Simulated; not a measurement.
# LiZn96O96 at 2 levels of theory: results, times and hardware

The system is a supercell of composition LiZn96O96 with a charge of +1 per cell. A run at the HSE06 level (193 atoms, 1×1×1 shifted k mesh) took 5.6 min, on one NVIDIA GB300 GPU and 8 threads of an Arm Neoverse V2.

Cell: 193 atoms, edges of 12.920, 16.783 and 10.429 Å, angles of 90°, 11.72 Å³ per atom. Single point with forces, populations and analysis of states, run with an electronic-structure code. Settings: plane waves to 420 eV with PAW; a 1×1×1 shifted k mesh; no spin polarisation; symmetry off. HSE06 took 5.6 min on one NVIDIA GB300 GPU and 8 threads of an Arm Neoverse V2. Result: gap 3.18 eV, largest force 0.100 eV/Å.

Another structure of this composition, at the start: 193 atoms, edges of 12.920, 12.920 and 15.644 Å, angles of 90°, 90° and 120°, 11.72 Å³ per atom. Relaxation of the atoms, computed with an electronic-structure code. Further output: populations. Settings: plane waves to 420 eV with PAW; a 1×1×1 k mesh; no spin polarisation. PBEsol took 50 s on one NVIDIA H100 GPU and 4 threads of an AMD EPYC 7R13 (Zen 3). Result: gap 0.68 eV.

The HSE06 run was launched with `dft run in.yaml --threads 8 --pin off --max-ram 118750MiB --runs-dir r --events-out ev --progress --plain --backend cuda --devices 0,`.

Each time is the wall time of a single run on a host shared with other jobs, which makes it rough. Other jobs may have used the GPU too. The times of the program are those of a development build of December 2026. Gaps lie between the cell's highest filled and lowest empty level on the k mesh. The results hold for the settings shown, and need not be converged.
